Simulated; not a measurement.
Cu2O: results and run times by method

The system is a periodic cell of composition Cu2O. A run at the HSE06 level (96 atoms, 1×1×1 k mesh) needed 79 s, on one NVIDIA H100 GPU and 4 threads of an AMD EPYC 7R13 (Zen 3). Every run below took under five minutes.

Cell: 96 atoms, space group Pn-3m, edges of 12.159 Å, angles of 60°, 13.24 Å³ per atom. Single points with forces and stress, run with an electronic-structure code. Settings: no spin polarisation. Each one ran with one NVIDIA H100 GPU and 4 threads of an AMD EPYC 7R13 (Zen 3).

Method  Basis                         k mesh         Gap (eV)  Pressure (GPa)  Largest force (eV/Å)  Wall time
PBE     PAW (an earlier set), 420 eV  1×1×1 shifted  0.60      0.1             0.015                 2.2 s
r²SCAN  PAW (an earlier set), 500 eV  1×1×1          0.71      −4.0            0.000                 2.6 s
HSE06   PAW (an earlier set), 420 eV  1×1×1          1.93      −1.0            0.000                 79 s

No ratio to PBE is drawn for r²SCAN or HSE06, since the runs differ in settings.

Each time is the wall time of a single run on a shared host, where other jobs can slow it. Other jobs may have used the GPU too. The times of the program are those of a development build of December 2026. Gaps are read on the k mesh, which can miss the band edges. The results hold for the settings shown, and need not be converged.
